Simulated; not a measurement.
# What PBE and r²SCAN cost for TaSiO3

The system is a crystal of composition TaSiO3. A run at the r²SCAN level (10 atoms, 12×12×12 k mesh) needed 73 s, on 1 thread of an Intel Xeon 6975P-C (Granite Rapids). Every run below took under five minutes.

Cell: 10 atoms, space group R-3, edges of 5.925 Å, angles of 46.4°, 9.96 Å³ per atom. Single points with forces and stress, run with an electronic-structure code. Settings: a 12×12×12 k mesh; no spin polarisation. Hardware for each run: 1 thread of an Intel Xeon 6975P-C (Granite Rapids).

| Method | Basis | Gap (eV) | Pressure (GPa) | Largest force (eV/Å) | Wall time | Notes |
| --- | --- | --- | --- | --- | --- | --- |
| PBE | PAW, 420 eV | none | 0.0 | 0.004 | 3.9 min | also bands on a path, DOS, Bader charges, populations and fields on a grid |
| r²SCAN | PAW, 500 eV | none | −7.0 | 0.360 | 73 s |  |

No cost ratio is given, since the runs differ in settings.

The r²SCAN run was launched with `dft run input.yaml --threads 1 --pin off --max-ram 2560MiB --backend cpu --events-out ev --progress --plain --runs-dir out`.

Each time is the wall time of a single run on a host shared with other jobs, which makes it rough. The program was a development build of December 2026, and later builds may differ in speed. Results belong to these settings; their convergence is not shown here.
